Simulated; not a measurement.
# The cost of calculations on C4H9OP

C4H9OP (SMILES C1CPCCO1) has 15 atoms, and is taken here as neutral and with spin multiplicity 1. A run at the r²SCAN-D4/def2-SVP level (133 basis functions) took 1.8 s, on 4 threads of an Arm Neoverse V1.

Neighbour distances include: C–P 1.86 Å, C–O 1.41 Å, C–C 1.53 Å, P–H 1.41 Å. Single points, run with an electronic-structure code. Hardware for each run: 4 threads of an Arm Neoverse V1.
- r²SCAN-D4 (def2-SVP, 133 functions; no search from other starts): 1.8 s; energy −573.96509 hartree
- HF (STO-3G, 43 functions): 0.16 s; energy −565.65503 hartree

No ratio is drawn from the two times, since the runs differ in settings.

The r²SCAN-D4/def2-SVP run was launched with `dft run input.yaml --threads 4 --pin off --max-ram 7830MiB --events-out events.jsonl --progress --plain --runs-dir runs`.

Each time is the wall time of a single run on a host shared with other jobs, which makes it rough. The program was a development build of December 2026, and later builds may differ in speed. Unless noted, its times include a search for a lower state from other starts. The results hold for the settings shown, and need not be converged.
